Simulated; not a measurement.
# The cost of calculations on MgGeN3

The system is a crystal of composition MgGeN3. A run at the r²SCAN level (10 atoms, 8×6×4 k mesh) needed 75 s, on 1 thread of an Intel Xeon Platinum 8259CL (Cascade Lake). Every run below took under five minutes.

Cell: 10 atoms, space group Pmm2, edges of 3.357, 4.257 and 12.249 Å, angles of 90°, 17.50 Å³ per atom. Single points with forces and stress, computed with an electronic-structure code. Settings: no spin polarisation. Each one ran with 1 thread of an Intel Xeon Platinum 8259CL (Cascade Lake).
- PBE (plane waves to 420 eV with PAW; 4×4×1 mesh): 5.8 s; gap 1.33 eV, pressure 0.0 GPa, largest force 0.030 eV/Å
- r²SCAN (plane waves to 500 eV with PAW; 8×6×4 mesh): 75 s; gap 1.68 eV, pressure −3.3 GPa, largest force 1.270 eV/Å

No ratio is drawn from the two times, since the runs differ in settings.

The r²SCAN run was launched with `dft run input.yaml --threads 1 --pin off --max-ram 2560MiB --backend cpu --events-out ev --progress --plain --runs-dir out`.

Times are wall-clock times, each measured once on a host shared with other jobs, which makes it rough. The times of the program are those of a development build of December 2026. Gaps are read on the k mesh, which can miss the band edges. Results belong to these settings; their convergence is not shown here.
